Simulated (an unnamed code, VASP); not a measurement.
Timings for Li2VO2: PBE and r²SCAN

The system is a crystal of composition Li2VO2. A run at the r²SCAN level (5 atoms, 12×12×8 k mesh) needed 16 s in the unnamed code, on 1 thread of an Arm Neoverse V2.

Cell: 5 atoms, space group P-3m1, edges of 3.230, 3.230 and 5.193 Å, angles of 90°, 90° and 120°, 9.39 Å³ per atom. Single points with forces and stress, computed with the unnamed code. Settings: a 12×12×8 k mesh; no spin polarisation. Hardware for each run: 1 thread of an Arm Neoverse V2.

Method  Basis        Gap (eV)  Pressure (GPa)  Largest force (eV/Å)  Wall time
PBE     PAW, 420 eV  none      −13.1           0.210                 5.7 s
r²SCAN  PAW, 500 eV  none      −16.7           0.186                 16 s

No ratio is drawn from the two times, since the runs differ in settings.

The starting cell is the same as above. Relaxation of cell and atoms, computed with VASP 6.6.1. Further output: populations. Settings: plane waves to 600 eV with PAW (Li_sv, O, V_sv); a 9×9×6 k mesh; spin-polarised; r²SCAN. Result: relaxed volume 8.84 Å³/atom, gap 1.33 eV, net moment 3.00 μB.

The r²SCAN (unnamed code) run was launched with:
    dft run input.yaml --threads 1 --pin off --max-ram 2560MiB --backend cpu --events-out ev --progress --plain --runs-dir out

Times are wall-clock times, each measured once on a shared host, where other jobs can slow it. The times of the unnamed code are those of a development build of December 2026. Gaps are read on the k mesh, which can miss the band edges. Results belong to these settings; their convergence is not shown here.
